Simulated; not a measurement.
# Timings for In6Sb6H18: PBE and PBE0

In6Sb6H18 has 30 atoms, and is taken here as neutral and with spin multiplicity 3, which need not be its ground state. A run at the PBE0-D4/def2-TZVP level (708 basis functions) took 40 s, on one NVIDIA H100 GPU and 2 threads of an AMD EPYC 7R13 (Zen 3).

Neighbour distances: In–Sb 2.81 to 2.91 Å, Sb–H 1.72 Å, In–H 1.74 to 1.75 Å. Single points, run with an electronic-structure code. Settings: def2-TZVP (708 functions); unrestricted; no search from other starts; density fitting; core potential. Each run used one NVIDIA H100 GPU and 2 threads of an AMD EPYC 7R13 (Zen 3).

| Method | Energy (hartree) | Wall time | Notes |
| --- | --- | --- | --- |
| PBE-D4 | −2593.22034 | 26 s | started from an earlier run |
| PBE0-D4 | −2593.28680 | 40 s |  |

No cost ratio is given, since the runs differ in settings. A busy host probably lengthened the run of PBE-D4.

The PBE0-D4 run was launched with `dft run in.yaml --threads 2 --pin off --events-out ev --progress --plain --max-ram 32768MiB --backend cuda --devices 0, --max-vram 18GiB`.

Times are wall-clock times, each measured once on a shared host, where other jobs can slow it. Other jobs may have used the GPU too. The times of the program are those of a development build of December 2026. Results belong to these settings; their convergence is not shown here.
